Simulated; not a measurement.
The cost of calculations on C5H5B

C5H5B (SMILES BC#CCC#C) has 11 atoms, and is taken here as neutral and with spin multiplicity 1. A run at the CCSD(T)/def2-SVP level (109 basis functions) took 5.7 s, on 2 threads of an Intel Xeon 6975P-C (Granite Rapids). Every run below took under ten seconds.

Neighbour distances: C–C 1.22 to 1.47 Å, B–C 1.50 Å, C–H 1.08 to 1.12 Å, B–H 1.22 Å. Single points, computed with an electronic-structure code. Each run used 2 threads of an Intel Xeon 6975P-C (Granite Rapids).

Method   Basis                       Energy (hartree)  Correlation energy (hartree)  HOMO–LUMO gap (eV)  Dipole (D)  Wall time  Notes
PBE0     def2-SVPD (160 functions)   −217.80147        –                             5.48                1.76        2.4 s      also forces
MP2      def2-TZVPP (256 functions)  −217.73484        −0.86271                      –                   –           3.9 s      6 frozen orbitals
CCSD(T)  def2-SVP (109 functions)    −217.42512        −0.79250                      –                   –           5.7 s      6 frozen orbitals

No ratio to PBE0/def2-SVPD is drawn for MP2/def2-TZVPP or CCSD(T)/def2-SVP, since the runs differ in settings.

Another geometry was used too. Neighbour distances: C–C 1.20 to 1.45 Å, B–C 1.49 Å, C–H 1.05 to 1.10 Å, B–H 1.17 Å. Single point, run with an electronic-structure code. Settings: def2-SVP (109 functions); no search from other starts. r²SCAN-D4 took 0.80 s on 2 threads of an Intel Xeon 6975P-C (Granite Rapids). Result: energy −217.92596 hartree, HOMO–LUMO gap 3.91 eV.

The CCSD(T)/def2-SVP run was launched with:
    dft run input.yaml --threads 2 --pin off --max-ram 5220MiB --events-out events.jsonl --progress --plain --runs-dir runs

Each time is the wall time of a single run on a shared host, where other jobs can slow it. The program was a development build of December 2026, and later builds may differ in speed. Unless noted, its times include a search for a lower state from other starts. The results hold for the settings shown, and need not be converged.
